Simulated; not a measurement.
# What BLYP and CCSD(T) cost for C2H6FGaO

C2H6FGaO (SMILES C[O][GaH][CH2]F) has 11 atoms, and is taken here as neutral and with spin multiplicity 1. A run at the CCSD(T)/def2-TZVPP level (256 basis functions) took 5.2 min, on 4 threads of an Arm Neoverse V1.

Neighbour distances include: Ga–O 1.78 Å, Ga–C 1.98 Å, C–F 1.39 Å, C–O 1.40 Å. Single points, computed with an electronic-structure code. Hardware for each run: 4 threads of an Arm Neoverse V1.

| Method | Basis | Energy (hartree) | Correlation energy (hartree) | HOMO–LUMO gap (eV) | Dipole (D) | Wall time | Notes |
| --- | --- | --- | --- | --- | --- | --- | --- |
| BLYP-D4 | def2-TZVPP (256 functions) | −2179.86707 | – | 4.58 | – | 2.3 s |  |
| revPBE-D4 | def2-TZVPP (256 functions) | −2179.64053 | – | 4.68 | – | 2.3 s |  |
| B97M-V | def2-TZVPP (256 functions) | −2179.41540 | – | 5.06 | – | 11 s |  |
| r²SCAN-D4 | def2-TZVPP (256 functions) | −2179.70652 | – | 5.17 | 1.11 | 6.0 s | also forces |
| HSE06-D4 | def2-TZVPP (256 functions) | −2179.30758 | – | 6.09 | – | 3.9 s |  |
| LC-ωPBE | def2-TZVPP (256 functions) | −2179.44954 | – | 11.77 | – | 3.0 s |  |
| PBE0-D4 | def2-TZVPP (256 functions) | −2179.32079 | – | 6.87 | – | 3.5 s |  |
| PBE-QIDH | def2-TZVPP (256 functions) | −2178.94529 | – | – | – | 6.5 s | 13 frozen orbitals |
| MP2 | def2-QZVPP (497 functions) | −2178.30662 | −1.37587 | – | – | 28 s | 13 frozen orbitals |
| RPA@PBE | def2-TZVPP (256 functions) | −2178.47697 | −1.67853 | – | – | 7.0 s | 13 frozen orbitals |
| CCSD(T) | def2-TZVPP (256 functions) | −2178.00515 | −1.12692 | – | – | 5.2 min | 13 frozen orbitals |

On like hardware and at like settings, PBE-QIDH/def2-TZVPP took about 2.9 times as long as BLYP-D4/def2-TZVPP, RPA@PBE/def2-TZVPP about 3.1 times and CCSD(T)/def2-TZVPP about 140 times. No ratio to BLYP-D4/def2-TZVPP is drawn for r²SCAN-D4/def2-TZVPP or MP2/def2-QZVPP, since the runs differ in settings.

The CCSD(T)/def2-TZVPP run was launched with `dft run in.yaml --threads 4 --pin off --events-out ev --progress --plain --max-ram 10444MiB`.

Times are wall-clock times, each measured once on a shared host, where other jobs can slow it. The program was a development build of December 2026, and later builds may differ in speed. Unless noted, its times include a search for a lower state from other starts. Results belong to these settings; their convergence is not shown here.
